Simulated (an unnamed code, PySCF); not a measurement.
# What B2PLYP cost for C6H14

C6H14 (SMILES CCC(C)(C)C) has 20 atoms, and is taken here as neutral and with spin multiplicity 3, which need not be its ground state. A run at the B2PLYP/6-31G* level (112 basis functions) took 2.5 min in PySCF, on 1 thread of an Intel Xeon Platinum 8259CL (Cascade Lake).

Neighbour distances: C–C 1.53 to 1.54 Å, C–H 1.09 Å. Single points, run with PySCF 2.14.0. Settings: unrestricted. Hardware for each run: 1 thread of an Intel Xeon Platinum 8259CL (Cascade Lake).
- HF (3-21G, 82 functions): 3.9 s; energy −233.65126 hartree, dipole 1.61 D
- B3LYP (6-31G*, 112 functions): 3.1 min; energy −236.73680 hartree, dipole 0.50 D
- BHLYP (6-31G*, 112 functions): 2.5 min; energy −236.54691 hartree, dipole 0.54 D
- PBE0 (6-31G*, 112 functions): 2.7 min; energy −236.42901 hartree, dipole 0.61 D
- B2PLYP (6-31G*, 112 functions; 6 frozen orbitals): 2.5 min; energy −236.38958 hartree

At the same numerical settings on the same kind of machine, B2PLYP/6-31G* took about 0.81 times as long as B3LYP/6-31G*. A ratio under one can come from fewer iterations or a quieter host.

Neighbour distances: C–C 1.53 to 1.54 Å, C–H 1.09 Å. Single point, computed with the unnamed code. Settings: def2-SVP (154 functions); unrestricted; no search from other starts. r²SCAN-D4 result: energy −236.43403 hartree.

The B2PLYP/6-31G* run was launched with `OMP_NUM_THREADS=1 python calc.py`.

Each time is the wall time of a single run on a host shared with other jobs, which makes it rough. The unnamed code was a development build of December 2026. Results belong to these settings; their convergence is not shown here.
